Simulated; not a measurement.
# How long does r²SCAN take for Si3H6Cl?

Si3H6Cl (SMILES [SiH3][SiH2][SiH+]Cl) has 10 atoms, and is taken here with a charge of +1 and with spin multiplicity 1. A run at the r²SCAN-D4/def2-SVP level (102 basis functions) took 1.5 s, on 2 threads of an Intel Xeon Platinum 8375C (Ice Lake). Every run below took under ten seconds.

Neighbour distances: Si–Cl 1.97 Å, Si–Si 2.37 to 2.38 Å, Si–H 1.46 to 1.48 Å. Single points, computed with an electronic-structure code. Each one ran with 2 threads of an Intel Xeon Platinum 8375C (Ice Lake).
- r²SCAN-D4 (def2-SVP, 102 functions; no search from other starts): 1.5 s; energy −1331.47873 hartree, HOMO–LUMO gap 3.31 eV
- HF (STO-3G, 42 functions): 0.22 s; energy −1314.74669 hartree

No cost ratio is given, since the runs differ in settings.

The r²SCAN-D4/def2-SVP run was launched with `dft run input.yaml --threads 2 --pin off --max-ram 4350MiB --events-out events.jsonl --progress --plain --runs-dir runs`.

Each time is the wall time of a single run on a shared host, where other jobs can slow it. The times of the program are those of a development build of December 2026. Unless noted, its times include a search for a lower state from other starts. Results belong to these settings; their convergence is not shown here.
